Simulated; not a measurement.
# Timings for C5H5BF3N: r²SCAN, CCSD(T) and more

C5H5BF3N (SMILES Bc1ccc(C(F)(F)F)[nH]1) has 15 atoms, and is taken here as neutral and with spin multiplicity 1. A run at the CCSD(T)/def2-SVP level (165 basis functions) finished in 4.2 min, on 2 threads of an Intel Xeon at 2.5 GHz (Skylake/Cascade Lake). Every run below took under five minutes.

Neighbour distances include: C–F 1.34 to 1.35 Å, C–N 1.35 to 1.39 Å, C–C 1.40 to 1.50 Å, B–C 1.52 Å. Single points, run with an electronic-structure code. Each one ran with 2 threads of an Intel Xeon at 2.5 GHz (Skylake/Cascade Lake).
- MP2 (def2-TZVPP, 380 functions; 10 frozen orbitals): 58 s; energy −571.75888 hartree, correlation energy −1.83094 hartree
- CCSD(T) (def2-SVP, 165 functions; 10 frozen orbitals): 4.2 min; energy −570.79252 hartree, correlation energy −1.53669 hartree

No cost ratio is given, since the runs differ in settings.

Another geometry was used too. Neighbour distances include: C–F 1.34 to 1.35 Å, C–N 1.35 to 1.37 Å, C–C 1.38 to 1.49 Å, B–C 1.52 Å. Single point, computed with an electronic-structure code. Settings: def2-SVP (165 functions); no search from other starts. r²SCAN-D4 took 8.1 s on 2 threads of an Intel Xeon at 2.5 GHz (Skylake/Cascade Lake). Result: energy −571.96098 hartree, HOMO–LUMO gap 3.94 eV.

The CCSD(T)/def2-SVP run was launched with `dft run input.yaml --threads 2 --pin off --max-ram 5220MiB --events-out events.jsonl --progress --plain --runs-dir runs`.

Each time is the wall time of a single run on a shared host, where other jobs can slow it. The program was a development build of December 2026, and later builds may differ in speed. Unless noted, its times include a search for a lower state from other starts. The results hold for the settings shown, and need not be converged.
